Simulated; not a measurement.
# How long does CCSD(T) take for SnHOBr3?

SnHOBr3 has 6 atoms, and is taken here as neutral and with spin multiplicity 3, which need not be its ground state. A run at the CCSD(T)/def2-SVP level (141 basis functions) took 6.5 min, on 2 threads of an Intel Xeon Platinum 8259CL (Cascade Lake). Every run below took under ten minutes.

Neighbour distances: Sn–Br 2.54 to 2.89 Å, Br–Br 2.91 Å, Sn–O 1.98 Å, O–H 0.97 Å. Single points, computed with an electronic-structure code. Settings: unrestricted; core potential. Each run used 2 threads of an Intel Xeon Platinum 8259CL (Cascade Lake).
- MP2 (def2-TZVPP, 239 functions; 32 frozen orbitals): 75 s; energy −8007.51489 hartree, correlation energy −1.36132 hartree
- CCSD(T) (def2-SVP, 141 functions; 32 frozen orbitals): 6.5 min; energy −8006.10286 hartree, correlation energy −1.00767 hartree

No ratio is drawn from the two times, since the runs differ in settings.

The CCSD(T)/def2-SVP run was launched with `dft run input.yaml --threads 2 --pin off --max-ram 6090MiB --events-out events.jsonl --progress --plain --runs-dir runs`.

Each time is the wall time of a single run on a host shared with other jobs, which makes it rough. The times of the program are those of a development build of December 2026. Unless noted, its times include a search for a lower state from other starts. Results belong to these settings; their convergence is not shown here.
